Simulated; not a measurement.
# Timings for C5H8FNO: r²SCAN, CCSD(T) and more

C5H8FNO (SMILES OC1=C(CF)CCN1) has 16 atoms, and is taken here as neutral and with spin multiplicity 1. A run at the CCSD(T)/def2-SVP level (152 basis functions) needed 2.7 min, on 2 threads of an Arm Neoverse N1. Every run below took under five minutes.

Neighbour distances include: C–F 1.39 Å, C–O 1.34 Å, C–N 1.37 to 1.46 Å, C–C 1.36 to 1.54 Å. Single points, run with an electronic-structure code. Hardware for each run: 2 threads of an Arm Neoverse N1.
- MP2 (def2-TZVPP, 360 functions; 8 frozen orbitals): 32 s; energy −424.40082 hartree, correlation energy −1.51093 hartree
- CCSD(T) (def2-SVP, 152 functions; 8 frozen orbitals): 2.7 min; energy −423.69810 hartree, correlation energy −1.30134 hartree

No ratio is drawn from the two times, since the runs differ in settings.

Another geometry was used too. Neighbour distances include: C–F 1.40 Å, C–O 1.35 Å, C–N 1.38 to 1.46 Å, C–C 1.34 to 1.54 Å. Single point, run with an electronic-structure code. Settings: def2-SVP (152 functions); no search from other starts. r²SCAN-D4 took 6.3 s on 2 threads of an Arm Neoverse N1. Result: energy −424.59422 hartree, HOMO–LUMO gap 4.77 eV.

The CCSD(T)/def2-SVP run was launched with `dft run input.yaml --threads 2 --pin off --max-ram 5220MiB --events-out events.jsonl --progress --plain --runs-dir runs`.

Times are wall-clock times, each measured once on a shared host, where other jobs can slow it. The program was a development build of December 2026, and later builds may differ in speed. Unless noted, its times include a search for a lower state from other starts. The results hold for the settings shown, and need not be converged.
